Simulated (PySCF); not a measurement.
What PBE and B3LYP cost for CH8GeNP

CH8GeNP (SMILES C[NH][GeH2][PH2]) has 12 atoms, and is taken here as neutral and with spin multiplicity 1. An NMR calculation at the B3LYP/pcSseg-2 level (290 basis functions) took 21 s in PySCF, on 1 thread of an AMD EPYC 9R45 (Zen 5). Every run below took under a minute.

Neighbour distances include: Ge–P 2.35 Å, Ge–N 1.83 Å, C–N 1.44 Å, Ge–H 1.54 Å. NMR calculations, run with PySCF 2.14.0 (with in-house routines). Settings: pcSseg-2 (290 functions); density fitting.

Method  Mean C shielding (ppm)  Mean H shielding (ppm)  HOMO–LUMO gap (eV)  Wall time  Hardware
BP86    142.5                   28.39                   4.61                32 s       1 thread, AMD EPYC 9R45 (Zen 5)
PBE     143.0                   28.34                   4.53                31 s       1 thread, AMD EPYC 9R45 (Zen 5)
B3LYP   143.5                   28.68                   6.10                21 s       1 thread, AMD EPYC 9R45 (Zen 5)
PBE0    149.1                   28.56                   6.58                41 s       1 thread, Arm Neoverse V2

At the same numerical settings on the same kind of machine, B3LYP took about 0.68 times as long as PBE. A ratio under one can come from fewer iterations or a quieter host. No ratio to PBE is drawn for PBE0, since the runs differ in hardware.

Each time is the wall time of a single run on a host shared with other jobs, which makes it rough. The results hold for the settings shown, and need not be converged.
